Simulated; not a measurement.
# What PBE and PBE0 cost for C2H6F2O2Ti

C2H6F2O2Ti has 13 atoms, and is taken here as neutral and with spin multiplicity 3, which need not be its ground state. A run at the PBE0-D4/def2-TZVP level (267 basis functions) finished in 47 s, on 4 threads of an Arm Neoverse V1. Every run below took under a minute.

Neighbour distances: Ti–F 1.77 Å, Ti–O 1.77 Å, C–O 1.39 Å, C–H 1.11 Å. Single points, run with an electronic-structure code. Settings: def2-TZVP (267 functions); unrestricted; no search from other starts. Each one ran with 4 threads of an Arm Neoverse V1.
- PBE-D4 (started from an earlier run): 20 s; energy −1279.02231 hartree
- r²SCAN-D4 (started from an earlier run): 44 s; energy −1279.45366 hartree
- PBE0-D4: 47 s; energy −1279.02545 hartree

No ratio to PBE-D4 is drawn for r²SCAN-D4 or PBE0-D4, because of different settings or a start from an earlier run.

The PBE0-D4 run was launched with `dft run in.yaml --threads 4 --pin off --events-out ev --progress --plain --max-ram 4787MiB`.

Each time is the wall time of a single run on a shared host, where other jobs can slow it. The program was a development build of December 2026, and later builds may differ in speed. The results hold for the settings shown, and need not be converged.
